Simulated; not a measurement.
Timings for GaAl2H: PBE, CCSD(T) and more

GaAl2H has 4 atoms, and is taken here with a charge of +1 and with spin multiplicity 2. A run at the CCSD(T)/def2-SVP level (73 basis functions) finished in 1.5 s, on 1 thread of an Arm Neoverse V2. Every run below took under a minute.

Neighbour distances: Ga–Al 2.57 Å. No bond of normal length joins GaAl2 and H, which come within 1.93 Å. Single points, run with an electronic-structure code. Hardware for each run: 1 thread of an Arm Neoverse V2.

Method         Basis                    Energy (hartree)  Correlation energy (hartree)  Wall time  Notes
PBE            cc-pVDZ (68 functions)   −2409.42100       –                             7.5 s      unrestricted
r²SCAN         cc-pVDZ (68 functions)   −2409.90028       –                             20 s       unrestricted
HF             cc-pVDZ (68 functions)   −2407.35164       –                             6.0 s      unrestricted
B3LYP          cc-pVDZ (68 functions)   −2410.07030       –                             12 s       unrestricted
PBE0           cc-pVDZ (68 functions)   −2409.49543       –                             13 s       unrestricted
ωB97M-V        cc-pVDZ (68 functions)   −2409.84665       –                             33 s       unrestricted
B2PLYP         cc-pVDZ (68 functions)   −2409.31679       –                             17 s       24 frozen orbitals; unrestricted
RPA@PBE        cc-pVDZ (68 functions)   −2407.62778       −0.31954                      16 s       24 frozen orbitals; unrestricted
MRCISD+Q(9,9)  cc-pVDZ (68 functions)   −2407.54138       –                             44 s       frozen core; restricted open-shell
CCSD(T)        def2-SVP (73 functions)  −2407.15520       −0.19927                      1.5 s      24 frozen orbitals; restricted open-shell; no search from other starts

No ratio to PBE/cc-pVDZ is drawn for the higher levels, because of different settings or searches for a lower state. ⟨S²⟩ of the unrestricted determinant reaches 0.94, against 0.75 for a pure spin state.

The CCSD(T)/def2-SVP run was launched with:
    dft run in.yaml --threads 1 --pin off --events-out ev --progress --plain --max-ram 2393MiB

Times are wall-clock times, each measured once on a host shared with other jobs, which makes it rough. The times of the program are those of a development build of December 2026. Unless noted, its times include a search for a lower state from other starts. The results hold for the settings shown, and need not be converged.
